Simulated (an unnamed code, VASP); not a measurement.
# Zn10Al10N10O10: results and run times by method

The system is an interface cell of composition Zn10Al10N10O10. A run at the HSE06 level (40 atoms, 3×4×1 k mesh) needed 24 s in the unnamed code, on one NVIDIA GB300 GPU and 8 threads of an Arm Neoverse V2.

Cell: 40 atoms, edges of 4.984, 3.114 and 28.061 Å, angles of 90°. Single point with forces, populations and analysis of states, run with the unnamed code. Settings: plane waves to 420 eV with PAW; a 3×4×1 k mesh; no spin polarisation. HSE06 took 24 s on one NVIDIA GB300 GPU and 8 threads of an Arm Neoverse V2. Result: gap 2.55 eV, largest force 0.220 eV/Å.

The cell is the same as above. Single point with forces and stress, run with VASP 6.6.1. Settings: plane waves to 520 eV with PAW (Al, N, O, Zn); a 4×6×1 k mesh; no spin polarisation; PBEsol. Result: gap 1.24 eV, largest force 0.051 eV/Å.

The HSE06 run was launched with `dft run in.yaml --threads 8 --pin off --max-ram 118750MiB --runs-dir r --events-out ev --progress --plain --backend cuda --devices 0,`.

Each time is the wall time of a single run on a shared host, where other jobs can slow it. Other jobs may have used the GPU too. The unnamed code was a development build of December 2026, and later builds may differ in speed. Gaps lie between the cell's highest filled and lowest empty level on the k mesh. Results belong to these settings; their convergence is not shown here.
